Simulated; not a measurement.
# The cost of calculations on InH5SO3

InH5SO3 has 10 atoms, and is taken here as neutral and with spin multiplicity 1. A run at the r²SCAN-D4/def2-SVP level (111 basis functions) took 2.8 s, on 2 threads of an Arm Neoverse V2.

Neighbour distances include: In–S 3.05 Å, In–O 2.09 to 2.28 Å, S–O 1.48 to 1.53 Å, In–H 1.68 to 1.69 Å. Single points, run with an electronic-structure code. Each one ran with 2 threads of an Arm Neoverse V2.
- r²SCAN-D4 (def2-SVP, 111 functions; no search from other starts; core potential): 2.8 s; energy −816.59380 hartree, HOMO–LUMO gap 5.11 eV
- HF (STO-3G, 56 functions): 0.56 s; energy −6300.31391 hartree

No cost ratio is given, since the runs differ in settings.

The r²SCAN-D4/def2-SVP run was launched with `dft run input.yaml --threads 2 --pin off --max-ram 5220MiB --events-out events.jsonl --progress --plain --runs-dir runs`.

Times are wall-clock times, each measured once on a shared host, where other jobs can slow it. The program was a development build of December 2026, and later builds may differ in speed. Unless noted, its times include a search for a lower state from other starts. Results belong to these settings; their convergence is not shown here.
